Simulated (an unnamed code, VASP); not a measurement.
# Timings for LaRhI6: r²SCAN

The system is a periodic cell of composition LaRhI6. A relaxation of cell and atoms at the r²SCAN+rVV10 level (8 atoms, 4×4×4 k mesh) needed 3.3 min in the unnamed code, on 4 threads of an Arm Neoverse V1.

Starting cell: 8 atoms, edges of 7.076, 7.073 and 7.794 Å, angles of 63°, 90° and 60°, 35.97 Å³ per atom. Relaxation of cell and atoms, run with the unnamed code. Settings: plane waves to 500 eV with PAW; a 4×4×4 k mesh; no spin polarisation. r²SCAN+rVV10 took 3.3 min on 4 threads of an Arm Neoverse V1. Result: relaxed volume 37.01 Å³/atom, gap 0.94 eV.

The cell is the same as at the start above. Single point with forces and stress, run with VASP 6.6.1. Settings: plane waves to 520 eV with PAW (I, La, Rh_pv); a 4×4×4 k mesh; no spin polarisation; PBEsol with 1 MPI rank on an Intel Xeon Platinum 8259CL (Cascade Lake). Result: gap 0.68 eV, pressure 0.0 GPa, largest force 0.006 eV/Å.

The r²SCAN+rVV10 run was launched with `dft run input.yaml --threads 4 --pin off --max-ram 4608MiB --backend cpu --events-out ev --progress --plain --runs-dir out`.

Times are wall-clock times, each measured once on a shared host, where other jobs can slow it. The times of the unnamed code are those of a development build of December 2026. Gaps are read on the k mesh, which can miss the band edges. The results hold for the settings shown, and need not be converged.
